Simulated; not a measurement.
# The cost of calculations on CHFGe

CHFGe has 4 atoms, and is taken here as neutral and with spin multiplicity 3, which need not be its ground state. A run at the CCSDT(Q)/cc-pVDZ level (60 basis functions) finished in 12 s, on one NVIDIA H100 GPU and 2 threads of an AMD EPYC 7R13 (Zen 3).

Neighbour distances: Ge–C 1.95 Å, C–F 1.30 Å, Ge–H 1.58 Å. Single points, computed with an electronic-structure code. Settings: cc-pVDZ (60 functions); unrestricted.

| Method | Energy (hartree) | Correlation energy (hartree) | Dipole (D) | Wall time | Hardware | Notes |
| --- | --- | --- | --- | --- | --- | --- |
| PBE | −2214.91911 | – | – | 2.3 s | 1 thread, AMD EPYC 7R13 (Zen 3) |  |
| r²SCAN | −2215.30012 | – | 0.30 | 3.4 s | 1 thread, AMD EPYC 7R13 (Zen 3) | also forces |
| HF | −2213.09778 | – | – | 1.5 s | 1 thread, AMD EPYC 7R13 (Zen 3) |  |
| B3LYP | −2215.42030 | – | – | 1.9 s | 1 thread, AMD EPYC 7R13 (Zen 3) |  |
| PBE0 | −2214.96843 | – | 0.42 | 2.5 s | 1 thread, AMD EPYC 7R13 (Zen 3) | also forces |
| ωB97X-V | −2215.12677 | – | – | 6.5 s | 1 thread, AMD EPYC 7R13 (Zen 3) |  |
| B2PLYP | −2214.83854 | – | – | 2.9 s | 1 thread, AMD EPYC 7R13 (Zen 3) | 16 frozen orbitals |
| RPA@PBE | −2213.65035 | −0.60497 | – | 3.5 s | 1 thread, AMD EPYC 7R13 (Zen 3) | 16 frozen orbitals |
| CCSD(T) | −2213.49275 | −0.39497 | – | 14 s | 1 thread, AMD EPYC 7R13 (Zen 3) | 16 frozen orbitals; also forces |
| CCSDT(Q) | −2213.49591 | −0.39812 | – | 12 s | 1 × NVIDIA H100 + 2 threads, AMD EPYC 7R13 (Zen 3) | 16 frozen orbitals |

No ratio to PBE is drawn for the higher levels, because of different hardware or settings or searches for a lower state. CCSDT(Q) lies 3.16 millihartree below CCSD(T).

The CCSDT(Q) run was launched with `dft run in.yaml --threads 2 --pin off --events-out ev --progress --plain --max-ram 15360MiB --backend cuda --devices 0, --max-vram 18GiB`.

Times are wall-clock times, each measured once on a shared host, where other jobs can slow it. Other jobs may have used the GPU too. The times of the program are those of a development build of December 2026. Unless noted, its times include a search for a lower state from other starts. The results hold for the settings shown, and need not be converged.
